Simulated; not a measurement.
What PBE and r²SCAN cost for Be2YbO3

The system is a crystal of composition Be2YbO3. A run at the r²SCAN level (6 atoms, 8×8×6 k mesh) needed 38 s, on 1 thread of an AMD EPYC 7R43 (Zen 3). Every run below took under five minutes.

Cell: 6 atoms, space group C2/m, edges of 3.725, 3.725 and 5.150 Å, angles of 97.6°, 97.6° and 96.1°, 11.61 Å³ per atom. Single points with forces and stress, run with an electronic-structure code. Settings: an 8×8×6 k mesh; no spin polarisation. Hardware for each run: 1 thread of an AMD EPYC 7R43 (Zen 3).

Method  Basis        Gap (eV)  Pressure (GPa)  Largest force (eV/Å)  Wall time  Notes
PBE     PAW, 420 eV  none      0.0             0.001                 2.5 min    also bands on a path, DOS, Bader charges, populations and fields on a grid
r²SCAN  PAW, 500 eV  none      −3.5            0.235                 38 s

No ratio is drawn from the two times, since the runs differ in settings.

The r²SCAN run was launched with:
    dft run input.yaml --threads 1 --pin off --max-ram 2560MiB --backend cpu --events-out ev --progress --plain --runs-dir out

Times are wall-clock times, each measured once on a shared host, where other jobs can slow it. The program was a development build of December 2026, and later builds may differ in speed. The results hold for the settings shown, and need not be converged.
